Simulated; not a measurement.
What PBE and r²SCAN cost for Ca2Al2O3

The system is a crystal of composition Ca2Al2O3. A run at the r²SCAN level (7 atoms, 12×12×4 k mesh) needed 14 s, on 1 thread of an Intel Xeon 6975P-C (Granite Rapids). Every run below took under a minute.

Cell: 7 atoms, space group P-3m1, edges of 3.470, 3.470 and 10.446 Å, angles of 90°, 90° and 120°, 15.56 Å³ per atom. Single points with forces and stress, computed with an electronic-structure code. Settings: no spin polarisation. Hardware for each run: 1 thread of an Intel Xeon 6975P-C (Granite Rapids).

Method  Basis        k mesh   Gap (eV)  Pressure (GPa)  Largest force (eV/Å)  Wall time
PBE     PAW, 420 eV  6×6×2    none      0.0             0.358                 1.5 s
r²SCAN  PAW, 500 eV  12×12×4  none      −2.4            0.295                 14 s

No ratio is drawn from the two times, since the runs differ in settings.

The r²SCAN run was launched with:
    dft run input.yaml --threads 1 --pin off --max-ram 2560MiB --backend cpu --events-out ev --progress --plain --runs-dir out

Times are wall-clock times, each measured once on a host shared with other jobs, which makes it rough. The program was a development build of December 2026, and later builds may differ in speed. The results hold for the settings shown, and need not be converged.
